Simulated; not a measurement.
# C2H6GaN at 3 levels of theory: results, times and hardware

C2H6GaN has 10 atoms, and is taken here with a charge of −1 and with spin multiplicity 2. A run at the PBE0-D4/def2-TZVPD level (219 basis functions) finished in 23 s, on 4 threads of an Arm Neoverse V2, building on an earlier run. Every run below took under a minute.

Neighbour distances: Ga–C 2.09 Å, C–N 1.17 to 1.41 Å, Ga–H 1.57 Å, C–H 1.10 Å. Single points, run with an electronic-structure code. Settings: def2-TZVPD (219 functions); unrestricted; no search from other starts; started from an earlier run. Each run used 4 threads of an Arm Neoverse V2.

| Method | Energy (hartree) | Wall time |
| --- | --- | --- |
| PBE-D4 | −2058.93846 | 21 s |
| r²SCAN-D4 | −2059.30741 | 53 s |
| PBE0-D4 | −2058.98377 | 23 s |

No ratio to PBE-D4 is drawn for r²SCAN-D4 or PBE0-D4, because of a start from an earlier run. The highest filled level lies above zero in at least one run, where the extra charge is then held only by the finite basis.

The PBE0-D4 run was launched with `dft run in.yaml --threads 4 --pin off --events-out ev --progress --plain --max-ram 3916MiB`.

Each time is the wall time of a single run on a shared host, where other jobs can slow it. The times of the program are those of a development build of December 2026. Results belong to these settings; their convergence is not shown here.
